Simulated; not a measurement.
How long does CCSD(T) take for CH8Ge2O2Si?

CH8Ge2O2Si (SMILES [SiH3][O][GeH]1[O][CH2][GeH2]1) has 14 atoms, and is taken here as neutral and with spin multiplicity 1. A run at the CCSD(T)/def2-SVP level (164 basis functions) needed 74 s, on 4 threads of an Arm Neoverse V1. Every run below took under five minutes.

Neighbour distances include: Ge–Ge 2.43 Å, Ge–O 1.78 to 1.82 Å, Ge–C 2.01 Å, Si–O 1.66 Å. Single points, run with an electronic-structure code. Each run used 4 threads of an Arm Neoverse V1.

Method   Basis                       Energy (hartree)  Correlation energy (hartree)  Wall time  Notes
MP2      def2-TZVPP (343 functions)  −4633.34541       −1.27640                      14 s       26 frozen orbitals
CCSD(T)  def2-SVP (164 functions)    −4632.33019       −1.13553                      74 s       26 frozen orbitals

No cost ratio is given, since the runs differ in settings.

Another geometry was used too. Neighbour distances include: Ge–Ge 2.46 Å, Ge–O 1.76 to 1.84 Å, Ge–C 2.03 Å, Si–O 1.62 Å. Single point, run with an electronic-structure code. Settings: def2-SVP (164 functions); no search from other starts. r²SCAN-D4 took 3.3 s on 4 threads of an Arm Neoverse V1. Result: energy −4636.00986 hartree.

The CCSD(T)/def2-SVP run was launched with:
    dft run input.yaml --threads 4 --pin off --max-ram 7830MiB --events-out events.jsonl --progress --plain --runs-dir runs

Times are wall-clock times, each measured once on a shared host, where other jobs can slow it. The times of the program are those of a development build of December 2026. Unless noted, its times include a search for a lower state from other starts. Results belong to these settings; their convergence is not shown here.
